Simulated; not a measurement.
C6H15ClSi: results and run times by method

C6H15ClSi has 23 atoms, and is taken here with a charge of +1 and with spin multiplicity 2. A run at the PBE0-D4/def2-TZVP level (350 basis functions) needed 3.9 min, on 4 threads of an Intel Xeon at 2.5 GHz.

Neighbour distances: Si–Cl 2.11 Å, Si–C 1.88 Å, C–C 1.53 Å, C–H 1.10 to 1.11 Å. Single points, run with an electronic-structure code. Settings: def2-TZVP (350 functions); unrestricted; no search from other starts. Each run used 4 threads of an Intel Xeon at 2.5 GHz.

Method   Energy (hartree)  Wall time  Notes
PBE-D4   −986.55871        22 s       started from an earlier run
PBE0-D4  −986.65568        3.9 min

No ratio is drawn from the two times, since the runs differ in settings.

The starting geometry is the same as above. Geometry optimisation, run with an electronic-structure code. Settings: def2-SVP (195 functions); unrestricted; no search from other starts. r²SCAN-D4 took 2.0 min on 4 threads of an Intel Xeon at 2.5 GHz. Result: energy −986.51393 hartree.

The PBE0-D4/def2-TZVP run was launched with:
    dft run in.yaml --threads 4 --pin off --events-out ev --progress --plain --max-ram 4787MiB

Times are wall-clock times, each measured once on a host shared with other jobs, which makes it rough. The times of the program are those of a development build of December 2026. The results hold for the settings shown, and need not be converged.
